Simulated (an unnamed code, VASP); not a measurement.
# CdI: results and run times by method

The system is a crystal of composition CdI. A run at the r²SCAN level (4 atoms, 6×6×4 k mesh) needed 6.0 min in VASP, with 1 MPI rank on an AMD EPYC (Zen 5).

Starting cell: 4 atoms, space group P6_3mc, edges of 4.688, 4.688 and 7.684 Å, angles of 90°, 90° and 120°, 36.56 Å³ per atom. Relaxation of cell and atoms, run with the unnamed code. Settings: plane waves to 420 eV with PAW; a 12×12×6 k mesh; no spin polarisation; PBE. Result: relaxed volume 43.09 Å³/atom, no gap.

Another cell: 4 atoms, space group P6_3mc, edges of 4.749, 4.749 and 7.754 Å, angles of 90°, 90° and 120°, 37.87 Å³ per atom. Single point with forces, stress and fields on a grid, run with VASP 6.6.1. Settings: plane waves to 550 eV with PAW (Cd, I); a 6×6×4 k mesh; no spin polarisation. r²SCAN took 6.0 min with 1 MPI rank on an AMD EPYC (Zen 5). Result: no gap, pressure 5.6 GPa, largest force 0.177 eV/Å.

The time of r²SCAN includes a first step with PBE, which took 76 s.

Each step of the r²SCAN run was launched with `mpirun -np 1 vasp_std > vasp.out`.

Each time is the wall time of a single run on a shared host, where other jobs can slow it. The results hold for the settings shown, and need not be converged.
